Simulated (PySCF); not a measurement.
# Timings for CH11AsS2Si3: CAM-B3LYP and PBE0

CH11AsS2Si3 (SMILES C[SiH]([AsH2])S[SiH2]S[SiH3]) has 18 atoms, and is taken here as neutral and with spin multiplicity 1. An NMR calculation at the PBE0/pcSseg-1 level (233 basis functions) took 53 s in PySCF, on 1 thread of an Arm Neoverse V2. Every run below took under a minute.

Neighbour distances include: Si–As 2.33 Å, Si–S 2.12 to 2.19 Å, Si–C 1.90 Å, As–H 1.50 to 1.51 Å. NMR calculation, computed with PySCF 2.14.0 (with in-house routines). Settings: 6-31G* (158 functions); density fitting. CAM-B3LYP took 46 s on 1 thread of an Arm Neoverse V2. Result: mean C shielding 185.5 ppm, mean H shielding 29.13 ppm, HOMO–LUMO gap 9.26 eV.

Another geometry was used too. Neighbour distances include: Si–As 2.34 Å, Si–S 2.12 to 2.20 Å, Si–C 1.90 Å, As–H 1.50 to 1.51 Å. NMR calculation with field gradients, computed with PySCF 2.14.0 (with in-house routines). Settings: pcSseg-1 (233 functions); density fitting. PBE0 took 53 s on 1 thread of an Arm Neoverse V2. Result: mean C shielding 179.9 ppm, mean H shielding 28.41 ppm, HOMO–LUMO gap 6.93 eV.

Times are wall-clock times, each measured once on a host shared with other jobs, which makes it rough. The results hold for the settings shown, and need not be converged.
